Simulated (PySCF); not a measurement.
# C6H6S: results and run times by method

C6H6S (SMILES C=Cc1cccs1) has 13 atoms, and is taken here as neutral and with spin multiplicity 1. An NMR calculation at the PBE0/pcSseg-1 level (156 basis functions) needed 16 s in PySCF, on 1 thread of an Intel Xeon 6975P-C (Granite Rapids). Every run below took under a minute.

Neighbour distances: C–S 1.72 to 1.74 Å, C–C 1.33 to 1.44 Å, C–H 1.07 to 1.08 Å. NMR calculations with field gradients, computed with PySCF 2.14.0 (with in-house routines). Settings: density fitting. Hardware for each run: 1 thread of an Intel Xeon 6975P-C (Granite Rapids).

| Method | Basis | Mean C shielding (ppm) | Mean H shielding (ppm) | HOMO–LUMO gap (eV) | Wall time | Notes |
| --- | --- | --- | --- | --- | --- | --- |
| B97-D | aug-cc-pVDZ (219 functions) | 71.3 | 25.40 | 3.28 | 46 s | also a triplet excitation |
| B97-2 | def2-SVP (132 functions) | 69.7 | 25.39 | 4.87 | 14 s | continuum solvent, acetonitrile; also a triplet excitation |
| PBE0 | pcSseg-1 (156 functions) | 52.4 | 25.14 | 5.08 | 16 s | also fields on a grid |

No ratio to B97-D/aug-cc-pVDZ is drawn for B97-2/def2-SVP or PBE0/pcSseg-1, since the runs differ in settings.

Each time is the wall time of a single run on a host shared with other jobs, which makes it rough. Results belong to these settings; their convergence is not shown here.
